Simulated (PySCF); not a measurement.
# How long does MP2 take for SiBrClF?

SiBrClF (SMILES F[Si](Cl)Br) has 4 atoms, and is taken here as neutral and with spin multiplicity 2. A run at the MP2/def2-TZVPPD level (196 basis functions) finished in 92 s in PySCF, on 1 thread of an Intel Xeon Platinum 8488C (Sapphire Rapids). Every run below took under five minutes.

Neighbour distances: Si–Br 2.21 Å, Si–Cl 2.04 Å, Si–F 1.59 Å. Single points, run with PySCF 2.14.0. Settings: unrestricted.

| Method | Basis | Energy (hartree) | Correlation energy (hartree) | Dipole (D) | Wall time | Hardware | Notes |
| --- | --- | --- | --- | --- | --- | --- | --- |
| BLYP | def2-SVP (82 functions) | −3423.17739 | – | 0.69 | 47 s | 1 thread, Arm Neoverse N1 | also forces |
| HF | def2-SVP (82 functions) | −3419.77184 | – | 1.33 | 8.4 s | 1 thread, Arm Neoverse N1 | also forces |
| B3LYP | 6-31G* (82 functions) | −3423.50288 | – | 0.92 | 64 s | 1 thread, Arm Neoverse N1 | also forces |
| PBE0 | def2-SVP (82 functions) | −3422.50699 | – | 0.88 | 54 s | 1 thread, Arm Neoverse N1 | also forces |
| MP2 | def2-SVP (82 functions) | −3420.38909 | −0.61725 | – | 2.6 s | 1 thread, Intel Xeon Platinum 8488C (Sapphire Rapids) | 20 frozen orbitals |
| MP2 | def2-TZVPPD (196 functions) | −3421.29702 | −0.80591 | – | 92 s | 1 thread, Intel Xeon Platinum 8488C (Sapphire Rapids) | 20 frozen orbitals |

On like hardware and at like settings, PBE0/def2-SVP took about 1.1 times as long as BLYP/def2-SVP. No ratio to BLYP/def2-SVP is drawn for B3LYP/6-31G*, MP2/def2-SVP or MP2/def2-TZVPPD, since the runs differ in hardware or settings.

The MP2/def2-TZVPPD run was launched with `OMP_NUM_THREADS=1 python input.py`.

Times are wall-clock times, each measured once on a shared host, where other jobs can slow it. The results hold for the settings shown, and need not be converged.
